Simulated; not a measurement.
# Timings for CH2LiSn: HF and r²SCAN

CH2LiSn has 5 atoms, and is taken here as neutral and with spin multiplicity 2. A run at the r²SCAN-D4/def2-SVP level (59 basis functions) needed 4.2 s, on 1 thread of an Arm Neoverse V1. Every run below took under ten seconds.

Neighbour distances: Sn–C 2.06 Å, Li–Sn 2.66 Å, Li–C 2.27 Å, C–H 1.09 to 1.10 Å. Single points, computed with an electronic-structure code. Settings: unrestricted. Each run used 1 thread of an Arm Neoverse V1.

| Method | Basis | Energy (hartree) | Wall time | Notes |
| --- | --- | --- | --- | --- |
| r²SCAN-D4 | def2-SVP (59 functions) | −261.09111 | 4.2 s | no search from other starts; core potential |
| HF | STO-3G (39 functions) | −6009.13252 | 2.9 s |  |

No cost ratio is given, since the runs differ in settings. ⟨S²⟩ of the unrestricted determinant reaches 1.37, against 0.75 for a pure spin state.

The r²SCAN-D4/def2-SVP run was launched with `dft run input.yaml --threads 1 --pin off --max-ram 2610MiB --events-out events.jsonl --progress --plain --runs-dir runs`.

Times are wall-clock times, each measured once on a shared host, where other jobs can slow it. The times of the program are those of a development build of December 2026. Unless noted, its times include a search for a lower state from other starts. The results hold for the settings shown, and need not be converged.
